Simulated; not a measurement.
# Timings for Cu2ZnSiS4: PBE and r²SCAN

The system is a crystal of composition Cu2ZnSiS4. A run at the r²SCAN level (16 atoms, 4×5×5 k mesh) took 1.8 min, on 1 thread of an Intel Xeon 6975P-C (Granite Rapids). Every run below took under five minutes.

Cell: 16 atoms, space group Pmn2_1, edges of 7.285, 6.396 and 6.100 Å, angles of 90°, 17.77 Å³ per atom. Single points with forces, stress, populations and field gradients, computed with an electronic-structure code. Settings: a 4×5×5 k mesh; no spin polarisation. Each one ran with 1 thread of an Intel Xeon 6975P-C (Granite Rapids).
- PBE (plane waves to 420 eV with PAW; also fields on a grid): 66 s; gap 1.44 eV, pressure 3.1 GPa, largest force 0.162 eV/Å
- r²SCAN (plane waves to 500 eV with PAW): 1.8 min; gap 1.84 eV, pressure 0.8 GPa, largest force 0.037 eV/Å

No ratio is drawn from the two times, since the runs differ in settings.

The r²SCAN run was launched with `dft run input.yaml --threads 1 --pin off --max-ram 2560MiB --backend cpu --events-out ev --progress --plain --runs-dir out`.

Times are wall-clock times, each measured once on a host shared with other jobs, which makes it rough. The times of the program are those of a development build of December 2026. Gaps are read on the k mesh, which can miss the band edges. Results belong to these settings; their convergence is not shown here.
